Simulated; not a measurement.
# AlSiH3Cl: results and run times by method

AlSiH3Cl has 6 atoms, and is taken here with a charge of −1 and with spin multiplicity 1. A run at the CCSD(T)/def2-TZVPPD level (198 basis functions) needed 47 s, on 2 threads of an Arm Neoverse V1. Every run below took under a minute.

Neighbour distances: Al–Si 2.24 Å, Cl–H 1.29 Å, Si–H 1.64 Å, Al–H 1.63 to 1.89 Å. No bond of normal length joins AlSiH2 and HCl, which come within 3.88 Å. Single points, run with an electronic-structure code. Settings: def2-TZVPPD (198 functions). Each one ran with 2 threads of an Arm Neoverse V1.

| Method | Energy (hartree) | Correlation energy (hartree) | HOMO–LUMO gap (eV) | Wall time | Notes |
| --- | --- | --- | --- | --- | --- |
| PBE-D4 | −993.45641 | – | – | 3.2 s |  |
| r²SCAN-D4 | −993.83481 | – | – | 6.5 s |  |
| B3LYP-D4 | −993.99068 | – | – | 4.2 s |  |
| PBE0-D4 | −993.53430 | – | 2.55 | 4.0 s |  |
| ωB97M-V | −993.84390 | – | – | 14 s |  |
| CCSD(T) | −992.54718 | −0.50140 | – | 47 s | 15 frozen orbitals |

With matching settings and hardware, r²SCAN-D4 took about 2.1 times as long as PBE-D4, ωB97M-V about 4.4 times and CCSD(T) about 15 times. The highest filled level lies above zero in at least one run, where the extra charge is then held only by the finite basis.

The CCSD(T) run was launched with `dft run in.yaml --threads 2 --pin off --events-out ev --progress --plain --max-ram 4352MiB`.

Each time is the wall time of a single run on a shared host, where other jobs can slow it. The times of the program are those of a development build of December 2026. Unless noted, its times include a search for a lower state from other starts. The results hold for the settings shown, and need not be converged.
